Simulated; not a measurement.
# SnSiH2OCl: results and run times by method

SnSiH2OCl (SMILES Cl[SiH][O][SnH]) has 6 atoms, and is taken here as neutral and with spin multiplicity 2. A run at the r²SCAN-D4/def2-SVP level (86 basis functions) finished in 5.1 s, on 2 threads of an Intel Xeon Platinum 8259CL (Cascade Lake). Every run below took under ten seconds.

Neighbour distances include: Sn–O 2.07 Å, Si–Cl 2.02 Å, Si–O 1.58 Å, Sn–H 1.86 Å. Single points, run with an electronic-structure code. Settings: unrestricted. Each one ran with 2 threads of an Intel Xeon Platinum 8259CL (Cascade Lake).

| Method | Basis | Energy (hartree) | Wall time | Notes |
| --- | --- | --- | --- | --- |
| r²SCAN-D4 | def2-SVP (86 functions) | −1040.15058 | 5.1 s | no search from other starts; core potential |
| HF | STO-3G (52 functions) | −6778.46686 | 3.9 s |  |

No ratio is drawn from the two times, since the runs differ in settings.

The r²SCAN-D4/def2-SVP run was launched with `dft run input.yaml --threads 2 --pin off --max-ram 4350MiB --events-out events.jsonl --progress --plain --runs-dir runs`.

Each time is the wall time of a single run on a host shared with other jobs, which makes it rough. The times of the program are those of a development build of December 2026. Unless noted, its times include a search for a lower state from other starts. The results hold for the settings shown, and need not be converged.
